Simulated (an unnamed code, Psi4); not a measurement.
# What CCSD(T) cost for Li4H4

Li4H4 has 8 atoms, and is taken here as neutral and with spin multiplicity 3, which need not be its ground state. A run at the CCSD(T)/def2-TZVP level (80 basis functions) finished in 49 s in Psi4, on 1 thread of an AMD EPYC 9R45 (Zen 5).

Neighbour distances: Li–Li 2.42 Å, Li–H 1.82 to 1.84 Å. Single points, computed with Psi4 1.11. Settings: def2-TZVP (80 functions); unrestricted.

| Method | Energy (hartree) | Correlation energy (hartree) | Dipole (D) | Wall time | Hardware | Notes |
| --- | --- | --- | --- | --- | --- | --- |
| r²SCAN | −32.31376 | – | 0.05 | 79 s | 1 thread, Intel Xeon 6975P-C (Granite Rapids) | also forces |
| B3LYP | −32.38535 | – | 0.03 | 27 s | 1 thread, Intel Xeon 6975P-C (Granite Rapids) | also forces |
| PBE0 | −32.24932 | – | 0.06 | 33 s | 1 thread, Intel Xeon 6975P-C (Granite Rapids) | also forces |
| DSD-PBEP86 | −32.21286 | – | – | 30 s | 1 thread, Intel Xeon Platinum 8124M (Skylake/Cascade Lake) | no frozen orbitals; density fitting for correlation |
| MP3 | −32.20404 | −0.23788 | – | 14 s | 1 thread, Intel Xeon Platinum 8124M (Skylake/Cascade Lake) | no frozen orbitals |
| CCSD(T) | −32.21648 | −0.25032 | – | 49 s | 1 thread, AMD EPYC 9R45 (Zen 5) | no frozen orbitals |

No ratio to r²SCAN is drawn for the higher levels, since the runs differ in hardware or settings.

Another geometry was used too. Neighbour distances: Li–Li 2.49 Å, Li–H 1.83 Å. Single points, computed with the unnamed code. Settings: def2-TZVP (80 functions); unrestricted; no search from other starts. Each one ran with 4 threads of an Arm Neoverse V1.

| Method | Energy (hartree) | Notes |
| --- | --- | --- |
| PBE-D4 | −32.25362 | started from an earlier run |
| r²SCAN-D4 | −32.32161 | started from an earlier run |
| PBE0-D4 | −32.25937 |  |

No ratio to PBE-D4 is drawn for r²SCAN-D4 or PBE0-D4, because of different settings or a start from an earlier run.

The CCSD(T) run was launched with `python h4li4_ase.py`.

Each time is the wall time of a single run on a shared host, where other jobs can slow it. Results belong to these settings; their convergence is not shown here.
